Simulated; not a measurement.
Ga5Sb4H16: results and run times by method

Ga5Sb4H16 has 25 atoms, and is taken here as neutral and with spin multiplicity 2. A run at the PBE0-D4/def2-TZVP level (536 basis functions) finished in 32 s, on one NVIDIA H100 GPU and 2 threads of an AMD EPYC 7R13 (Zen 3).

Neighbour distances: Ga–Sb 2.66 to 2.70 Å, Sb–H 1.71 Å, Ga–H 1.57 Å. Single points, computed with an electronic-structure code. Settings: def2-TZVP (536 functions); unrestricted; no search from other starts; density fitting; core potential. Each run used one NVIDIA H100 GPU and 2 threads of an AMD EPYC 7R13 (Zen 3).

Method   Energy (hartree)  Wall time  Notes
PBE-D4   −10593.46052      18 s       started from an earlier run
B97M-V   −10593.08580      36 s       started from an earlier run
PBE0-D4  −10593.71369      32 s

No ratio to PBE-D4 is drawn for B97M-V or PBE0-D4, because of different settings or a start from an earlier run.

The PBE0-D4 run was launched with:
    dft run in.yaml --threads 2 --pin off --events-out ev --progress --plain --max-ram 22528MiB --backend cuda --devices 0, --max-vram 18GiB

Times are wall-clock times, each measured once on a shared host, where other jobs can slow it. Other jobs may have used the GPU too. The program was a development build of December 2026, and later builds may differ in speed. The results hold for the settings shown, and need not be converged.
